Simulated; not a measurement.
# C5H2F4O at 3 levels of theory: results, times and hardware

C5H2F4O (SMILES Fc1ccc(C(F)(F)F)o1) has 12 atoms, and is taken here as neutral and with spin multiplicity 1. A run at the CCSD(T)/def2-SVP level (150 basis functions) took 2.6 min, on 2 threads of an Intel Xeon at 2.7 GHz.

Neighbour distances: C–F 1.31 to 1.34 Å, C–O 1.34 to 1.37 Å, C–C 1.37 to 1.48 Å, C–H 1.09 Å. Single points, computed with an electronic-structure code. Each one ran with 2 threads of an Intel Xeon at 2.7 GHz.
- MP2 (def2-TZVPP, 338 functions; 10 frozen orbitals): 33 s; energy −665.35909 hartree, correlation energy −1.98959 hartree
- CCSD(T) (def2-SVP, 150 functions; 10 frozen orbitals): 2.6 min; energy −664.19196 hartree, correlation energy −1.62527 hartree

No cost ratio is given, since the runs differ in settings.

Another geometry was used too. Neighbour distances: C–F 1.32 to 1.34 Å, C–O 1.33 to 1.35 Å, C–C 1.36 to 1.49 Å, C–H 1.07 Å. Single point, run with an electronic-structure code. Settings: def2-SVP (150 functions); no search from other starts. r²SCAN-D4 took 5.1 s on 2 threads of an Intel Xeon at 2.7 GHz. Result: energy −665.49569 hartree, HOMO–LUMO gap 5.00 eV.

The CCSD(T)/def2-SVP run was launched with `dft run input.yaml --threads 2 --pin off --max-ram 5220MiB --events-out events.jsonl --progress --plain --runs-dir runs`.

Each time is the wall time of a single run on a host shared with other jobs, which makes it rough. The times of the program are those of a development build of December 2026. Unless noted, its times include a search for a lower state from other starts. The results hold for the settings shown, and need not be converged.
